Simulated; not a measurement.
# C3H5FSi at 11 levels of theory: results, times and hardware

C3H5FSi (SMILES C#CC(F)[SiH3]) has 10 atoms, and is taken here as neutral and with spin multiplicity 1. A run at the CCSD(T)/def2-TZVPP level (236 basis functions) needed 1.7 min, on 4 threads of an Arm Neoverse V1. Every run below took under five minutes.

Neighbour distances include: Si–C 1.91 Å, C–F 1.40 Å, C–C 1.20 to 1.44 Å, Si–H 1.48 Å. Single points, computed with an electronic-structure code. Hardware for each run: 4 threads of an Arm Neoverse V1.

| Method | Basis | Energy (hartree) | Correlation energy (hartree) | HOMO–LUMO gap (eV) | Dipole (D) | Wall time | Notes |
| --- | --- | --- | --- | --- | --- | --- | --- |
| LDA | def2-TZVPP (236 functions) | −503.76699 | – | 5.18 | – | 1.1 s |  |
| revPBE-D4 | def2-TZVPP (236 functions) | −506.55938 | – | 5.32 | – | 1.7 s |  |
| B97M-V | def2-TZVPP (236 functions) | −506.55636 | – | 5.86 | – | 7.5 s |  |
| r²SCAN-D4 | def2-TZVPP (236 functions) | −506.52457 | – | 5.79 | 1.60 | 4.1 s | also forces |
| BHLYP-D4 | def2-TZVPP (236 functions) | −506.56505 | – | 9.72 | – | 2.4 s |  |
| HSE06-D4 | def2-TZVPP (236 functions) | −506.28690 | – | 6.75 | – | 2.6 s |  |
| PBE0-D4 | def2-TZVPP (236 functions) | −506.30487 | – | 7.53 | – | 2.4 s |  |
| PBE-QIDH | def2-TZVPP (236 functions) | −506.18209 | – | – | – | 4.5 s | 9 frozen orbitals |
| MP2 | def2-QZVPP (448 functions) | −505.81954 | −0.90376 | – | – | 21 s | 9 frozen orbitals |
| RPA@PBE | def2-TZVPP (236 functions) | −506.21322 | −1.37493 | – | – | 4.1 s | 9 frozen orbitals |
| CCSD(T) | def2-TZVPP (236 functions) | −505.81028 | −0.91268 | – | – | 1.7 min | 9 frozen orbitals |

With matching settings and hardware, PBE-QIDH/def2-TZVPP took about 4.1 times as long as LDA/def2-TZVPP, RPA@PBE/def2-TZVPP about 3.7 times and CCSD(T)/def2-TZVPP about 95 times. No ratio to LDA/def2-TZVPP is drawn for r²SCAN-D4/def2-TZVPP or MP2/def2-QZVPP, since the runs differ in settings.

The CCSD(T)/def2-TZVPP run was launched with `dft run in.yaml --threads 4 --pin off --events-out ev --progress --plain --max-ram 10444MiB`.

Each time is the wall time of a single run on a host shared with other jobs, which makes it rough. The program was a development build of December 2026, and later builds may differ in speed. Unless noted, its times include a search for a lower state from other starts. The results hold for the settings shown, and need not be converged.
